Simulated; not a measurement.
How long does CCSD(T) take for AsPH?

AsPH has 3 atoms, and is taken here with a charge of +1 and with spin multiplicity 3, which need not be its ground state. A run at the CCSD(T)/def2-QZVPP level (189 basis functions) took 11 min, on 1 thread of an Arm Neoverse V1.

Neighbour distances: As–P 2.38 Å, As–H 1.53 Å. Single points, run with an electronic-structure code.

Method   Basis                       Energy (hartree)  Correlation energy (hartree)  Wall time  Hardware                                            Notes
BLYP     def2-QZVPP (189 functions)  −2577.57087       –                             27 s       1 thread, Arm Neoverse V1                           unrestricted
PBE      def2-QZVPP (189 functions)  −2577.01455       –                             28 s       1 thread, Arm Neoverse V1                           unrestricted
B97M-V   def2-QZVPP (189 functions)  −2576.99394       –                             2.2 min    1 thread, Arm Neoverse V1                           unrestricted
r²SCAN   def2-QZVPP (189 functions)  −2577.46110       –                             74 s       1 thread, Arm Neoverse V1                           unrestricted
HF       def2-QZVPP (189 functions)  −2575.24405       –                             88 s       1 thread, Arm Neoverse V1                           unrestricted
B3LYP    def2-QZVPP (189 functions)  −2577.56540       –                             13 s       1 thread, Arm Neoverse V1                           unrestricted
PBE0     def2-QZVPP (189 functions)  −2577.09693       –                             16 s       1 thread, Arm Neoverse V1                           unrestricted
ωB97M-V  def2-QZVPP (189 functions)  −2577.34756       –                             73 s       1 thread, Arm Neoverse V1                           unrestricted
B2PLYP   def2-QZVPP (189 functions)  −2576.96717       –                             31 s       1 thread, Arm Neoverse V1                           19 frozen orbitals; unrestricted
CCSD(T)  def2-TZVPP (104 functions)  −2575.44390       −0.26261                      8.0 s      1 × NVIDIA H100 + 2 threads, AMD EPYC 7R13 (Zen 3)  19 frozen orbitals; restricted open-shell
CCSD(T)  def2-QZVPP (189 functions)  −2575.51238       −0.27624                      11 min     1 thread, Arm Neoverse V1                           19 frozen orbitals; restricted open-shell

No ratio to PBE/def2-QZVPP is drawn for the higher levels, because of different hardware or settings or searches for a lower state. ⟨S²⟩ of the unrestricted determinant reaches 2.30, against 2.00 for a pure spin state.

The CCSD(T)/def2-QZVPP run was launched with:
    dft run in.yaml --threads 1 --pin off --events-out ev --progress --plain --max-ram 2393MiB

Times are wall-clock times, each measured once on a host shared with other jobs, which makes it rough. Other jobs may have used the GPU too. The program was a development build of December 2026, and later builds may differ in speed. Unless noted, its times include a search for a lower state from other starts. Results belong to these settings; their convergence is not shown here.
